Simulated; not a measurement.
# How long does CCSD(T) take for CH3B2Si?

CH3B2Si has 7 atoms, and is taken here as neutral and with spin multiplicity 2. A run at the CCSD(T)/def2-TZVPP level (177 basis functions) finished in 92 s, on 2 threads of an Arm Neoverse V2.

Neighbour distances include: Si–C 2.00 Å, B–Si 1.87 to 1.94 Å, B–C 1.51 Å, B–B 1.55 Å. Single points, run with an electronic-structure code. Settings: def2-TZVPP (177 functions); unrestricted. Hardware for each run: 2 threads of an Arm Neoverse V2.

| Method | Energy (hartree) | Correlation energy (hartree) | Wall time | Notes |
| --- | --- | --- | --- | --- |
| PBE-D4 | −378.69571 | – | 3.3 s |  |
| r²SCAN-D4 | −378.89339 | – | 9.5 s |  |
| B3LYP-D4 | −379.00184 | – | 4.7 s |  |
| PBE0-D4 | −378.73428 | – | 4.7 s |  |
| ωB97M-V | −378.89860 | – | 14 s |  |
| CCSD(T) | −378.28831 | −0.51294 | 92 s | 8 frozen orbitals |

No ratio to PBE-D4 is drawn for the higher levels, because of different settings or searches for a lower state.

The CCSD(T) run was launched with `dft run in.yaml --threads 2 --pin off --events-out ev --progress --plain --max-ram 4352MiB`.

Times are wall-clock times, each measured once on a shared host, where other jobs can slow it. The program was a development build of December 2026, and later builds may differ in speed. Unless noted, its times include a search for a lower state from other starts. The results hold for the settings shown, and need not be converged.
